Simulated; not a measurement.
How long does CCSD(T) take for B9Si?

B9Si has 10 atoms, and is taken here as neutral and with spin multiplicity 2. A run at the CCSD(T)/def2-SVP level (144 basis functions) took 71 s, on 4 threads of an Arm Neoverse V2, building on an earlier run.

Neighbour distances: B–Si 1.99 to 2.05 Å, B–B 1.58 to 1.87 Å. Single points, run with an electronic-structure code. Settings: unrestricted; no search from other starts. Each one ran with 4 threads of an Arm Neoverse V2.

Method     Basis                      Energy (hartree)  Correlation energy (hartree)  Wall time  Notes
PBE-D4     def2-TZVP (316 functions)  −512.53133        –                             8.5 s      started from an earlier run
r²SCAN-D4  def2-TZVP (316 functions)  −512.83970        –                             19 s       started from an earlier run
HF         6-31G (94 functions)       −510.59948        –                             1.8 s
B3LYP-D4   6-31G (94 functions)       −512.84574        –                             2.6 s
BHLYP-D4   def2-TZVP (316 functions)  −512.84757        –                             22 s       started from an earlier run
ωB97X-V    def2-TZVP (316 functions)  −512.85331        –                             74 s       started from an earlier run
MP2        def2-TZVP (316 functions)  −511.79761        −0.97694                      17 s       14 frozen orbitals; started from an earlier run
RPA@PBE    def2-TZVP (316 functions)  −512.33566        −1.60109                      15 s       14 frozen orbitals; started from an earlier run
CCSD(T)    def2-SVP (144 functions)   −511.43183        −0.93897                      71 s       14 frozen orbitals; started from an earlier run

With matching settings and hardware, B3LYP-D4/6-31G took about 1.5 times as long as HF/6-31G. No ratio to HF/6-31G is drawn for the other higher levels, since the runs differ in settings. ⟨S²⟩ of the unrestricted determinant reaches 1.24, against 0.75 for a pure spin state. The T1 diagnostic reaches 0.063, so coupled cluster is less dependable here than usual.

The CCSD(T)/def2-SVP run was launched with:
    dft run in.yaml --threads 4 --pin off --events-out ev --progress --plain --max-ram 6963MiB

Each time is the wall time of a single run on a shared host, where other jobs can slow it. The times of the program are those of a development build of December 2026. The results hold for the settings shown, and need not be converged.
